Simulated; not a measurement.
C8H9F5O2 at 3 levels of theory: results, times and hardware

C8H9F5O2 (SMILES O=C(O)C1CC(C(F)(F)F)CC(F)(F)C1) has 24 atoms, and is taken here as neutral and with spin multiplicity 1. A run at the B2PLYP/def2-TZVP level (519 basis functions) took 27 s, on 8 threads of an Arm Neoverse V2.

Neighbour distances include: C–F 1.35 to 1.39 Å, C–O 1.22 to 1.36 Å, C–C 1.52 to 1.54 Å, O–H 0.98 Å. Single points, computed with an electronic-structure code. Settings: def2-TZVP (519 functions).

Method   Energy (hartree)  Wall time  Hardware                                        Notes
PBE0-D4  −959.42861        6.9 s      8 threads, Intel Xeon 6975P-C (Granite Rapids)
B2PLYP   −959.75945        27 s       8 threads, Arm Neoverse V2                      15 frozen orbitals; no search from other starts

No ratio is drawn from the two times, since the runs differ in hardware and settings.

Another geometry was used too. Neighbour distances include: C–F 1.34 to 1.37 Å, C–O 1.20 to 1.33 Å, C–C 1.52 to 1.53 Å, O–H 0.97 Å. Single point, computed with an electronic-structure code. Settings: def2-SVP (255 functions); no search from other starts. r²SCAN-D4 took 1.6 s on 8 threads of an Intel Xeon 6975P-C (Granite Rapids). Result: energy −958.82954 hartree, HOMO–LUMO gap 6.10 eV.

The B2PLYP/def2-TZVP run was launched with:
    dft run input.yaml --threads 8 --pin off --max-ram 27840MiB --events-out events.jsonl --progress --plain --runs-dir runs

Each time is the wall time of a single run on a host shared with other jobs, which makes it rough. The times of the program are those of a development build of December 2026. Unless noted, its times include a search for a lower state from other starts. Results belong to these settings; their convergence is not shown here.
